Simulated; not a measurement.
# The cost of calculations on InSi6

InSi6 has 7 atoms, and is taken here with a charge of −1 and with spin multiplicity 1. A run at the CCSD(T)/def2-SVPD level (176 basis functions) needed 48 s, on 4 threads of an Arm Neoverse V2, building on an earlier run. Every run below took under a minute.

Neighbour distances: In–Si 2.56 to 3.03 Å, Si–Si 2.23 to 2.38 Å. Single points, computed with an electronic-structure code. Settings: no search from other starts. Each one ran with 4 threads of an Arm Neoverse V2.

| Method | Basis | Energy (hartree) | Correlation energy (hartree) | HOMO–LUMO gap (eV) | Wall time | Notes |
| --- | --- | --- | --- | --- | --- | --- |
| LDA | def2-TZVPD (314 functions) | −1920.02229 | – | 1.12 | 4.1 s | core potential; started from an earlier run |
| PBE-D4 | def2-TZVPD (314 functions) | −1926.35904 | – | 1.16 | 9.0 s | core potential; started from an earlier run; also forces |
| r²SCAN-D4 | def2-TZVPD (314 functions) | −1927.10405 | – | 1.30 | 17 s | core potential; started from an earlier run |
| HF | STO-3G (81 functions) | −7396.10459 | – | 6.86 | 0.90 s |  |
| B3LYP-D4 | def2-TZVPD (314 functions) | −1927.36290 | – | 2.13 | 17 s | core potential; started from an earlier run |
| PBE0-D4 | def2-TZVPD (314 functions) | −1926.47902 | – | 2.38 | 16 s | core potential; started from an earlier run |
| ωB97X-V | def2-TZVPD (314 functions) | −1926.81020 | – | 5.69 | 32 s | core potential; started from an earlier run |
| MP2 | def2-TZVPD (314 functions) | −1923.77079 | −1.00953 | – | 15 s | 34 frozen orbitals; core potential; started from an earlier run |
| CCSD(T) | def2-SVPD (176 functions) | −1922.95916 | −0.78711 | – | 48 s | 34 frozen orbitals; core potential; started from an earlier run |

No ratio to PBE-D4/def2-TZVPD is drawn for the higher levels, since the runs differ in settings. The highest filled level lies above zero in at least one run, where the extra charge is then held only by the finite basis.

The CCSD(T)/def2-SVPD run was launched with `dft run in.yaml --threads 4 --pin off --events-out ev --progress --plain --max-ram 4787MiB`.

Times are wall-clock times, each measured once on a shared host, where other jobs can slow it. The program was a development build of December 2026, and later builds may differ in speed. Results belong to these settings; their convergence is not shown here.
